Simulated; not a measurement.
# What HF and r²SCAN cost for Sn2SiH2Cl

Sn2SiH2Cl (SMILES Cl[SiH]=[Sn]=[SnH-]) has 6 atoms, and is taken here with a charge of −1 and with spin multiplicity 1. A run at the r²SCAN-D4/def2-SVPD level (131 basis functions) needed 2.0 s, on 2 threads of an Intel Xeon 6975P-C (Granite Rapids).

Neighbour distances include: Sn–Sn 2.78 Å, Sn–Si 2.38 Å, Si–Cl 2.13 Å, Sn–H 1.83 Å. Single points, computed with an electronic-structure code. Each one ran with 2 threads of an Intel Xeon 6975P-C (Granite Rapids).
- r²SCAN-D4 (def2-SVPD, 131 functions; no search from other starts; core potential): 2.0 s; energy −1179.46964 hartree, HOMO–LUMO gap 1.07 eV
- HF (STO-3G, 74 functions): 1.4 s; energy −12667.78498 hartree

No ratio is drawn from the two times, since the runs differ in settings.

The r²SCAN-D4/def2-SVPD run was launched with `dft run input.yaml --threads 2 --pin off --max-ram 4350MiB --events-out events.jsonl --progress --plain --runs-dir runs`.

Times are wall-clock times, each measured once on a shared host, where other jobs can slow it. The program was a development build of December 2026, and later builds may differ in speed. Unless noted, its times include a search for a lower state from other starts. Results belong to these settings; their convergence is not shown here.
